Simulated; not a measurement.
# What PBE and r²SCAN cost for Hf2Si

The system is a crystal of composition Hf2Si. A relaxation of cell and atoms at the r²SCAN level (3 atoms, 6×6×6 k mesh) took 32 s, on 1 thread of an Arm Neoverse V1.

Starting cell: 3 atoms, space group Fm-3m, edges of 4.266 Å, angles of 60°, 18.30 Å³ per atom. Relaxations of cell and atoms, computed with an electronic-structure code. Settings: a 6×6×6 k mesh; no spin polarisation.
- PBE (plane waves to 420 eV with PAW): 8.0 s on 1 thread of an Arm Neoverse V2; relaxed volume 20.88 Å³/atom, no gap
- r²SCAN (plane waves to 500 eV with PAW): 32 s on 1 thread of an Arm Neoverse V1; relaxed volume 20.61 Å³/atom, no gap

No cost ratio is given, since the runs differ in hardware and settings.

The r²SCAN run was launched with `dft run input.yaml --threads 1 --pin off --max-ram 3072MiB --backend cpu --events-out ev --progress --plain --runs-dir out`.

Times are wall-clock times, each measured once on a shared host, where other jobs can slow it. The times of the program are those of a development build of December 2026. Results belong to these settings; their convergence is not shown here.
